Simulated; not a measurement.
# C4H7BO3 at 4 levels of theory: results, times and hardware

C4H7BO3 (SMILES BC1OC(=O)OC1C) has 15 atoms, and is taken here as neutral and with spin multiplicity 1. A run at the CCSD(T)/def2-SVP level (147 basis functions) finished in 2.0 min, on 2 threads of an Intel Xeon at 2.5 GHz (Skylake/Cascade Lake). Every run below took under five minutes.

Neighbour distances include: C–O 1.19 to 1.44 Å, C–C 1.51 to 1.54 Å, B–C 1.56 Å, C–H 1.10 to 1.12 Å. Single points, computed with an electronic-structure code. Each run used 2 threads of an Intel Xeon at 2.5 GHz (Skylake/Cascade Lake).
- PBE0 (def2-SVPD, 225 functions; also forces): 28 s; energy −406.41700 hartree, HOMO–LUMO gap 6.30 eV, dipole 5.58 D
- MP2 (def2-TZVPP, 346 functions; 8 frozen orbitals): 38 s; energy −406.41702 hartree, correlation energy −1.43726 hartree
- CCSD(T) (def2-SVP, 147 functions; 8 frozen orbitals): 2.0 min; energy −405.75283 hartree, correlation energy −1.24691 hartree

No ratio to PBE0/def2-SVPD is drawn for MP2/def2-TZVPP or CCSD(T)/def2-SVP, since the runs differ in settings.

Another geometry was used too. Neighbour distances include: C–O 1.19 to 1.43 Å, C–C 1.52 to 1.56 Å, B–C 1.58 Å, C–H 1.09 to 1.10 Å. Single point, run with an electronic-structure code. Settings: def2-SVP (147 functions); no search from other starts. r²SCAN-D4 took 6.0 s on 2 threads of an Intel Xeon at 2.5 GHz (Skylake/Cascade Lake). Result: energy −406.61985 hartree, HOMO–LUMO gap 4.10 eV.

The CCSD(T)/def2-SVP run was launched with `dft run input.yaml --threads 2 --pin off --max-ram 5220MiB --events-out events.jsonl --progress --plain --runs-dir runs`.

Each time is the wall time of a single run on a host shared with other jobs, which makes it rough. The program was a development build of December 2026, and later builds may differ in speed. Unless noted, its times include a search for a lower state from other starts. The results hold for the settings shown, and need not be converged.
